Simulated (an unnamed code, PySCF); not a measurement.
# Timings for C5H6BBr: r²SCAN and more

C5H6BBr (SMILES C#CC1(BBr)CC1) has 13 atoms, and is taken here as neutral and with spin multiplicity 1.

Neighbour distances include: B–Br 1.87 Å, C–C 1.20 to 1.54 Å, B–C 1.55 Å, C–H 1.05 to 1.08 Å. Single points, computed with the unnamed code. Each run used 4 threads of an Arm Neoverse V2.

| Method | Basis | Energy (hartree) | Wall time | Notes |
| --- | --- | --- | --- | --- |
| r²SCAN-D4 | def2-SVP (146 functions) | −2792.46282 | 2.2 s | no search from other starts |
| HF | STO-3G (54 functions) | −2759.48194 | 0.20 s |  |

Neighbour distances include: B–Br 1.87 Å, C–C 1.20 to 1.54 Å, B–C 1.55 Å, C–H 1.05 to 1.08 Å. NMR calculation with field gradients, computed with PySCF 2.14.0 (with in-house routines). Settings: pcSseg-1 (173 functions); density fitting; PBE0. Result: mean C shielding 138.8 ppm, mean H shielding 29.12 ppm, HOMO–LUMO gap 5.89 eV.

The r²SCAN-D4/def2-SVP run was launched with `dft run input.yaml --threads 4 --pin off --max-ram 7830MiB --events-out events.jsonl --progress --plain --runs-dir runs`.

Each time is the wall time of a single run on a host shared with other jobs, which makes it rough. The unnamed code was a development build of December 2026, and later builds may differ in speed. Unless noted, its times include a search for a lower state from other starts. The results hold for the settings shown, and need not be converged.
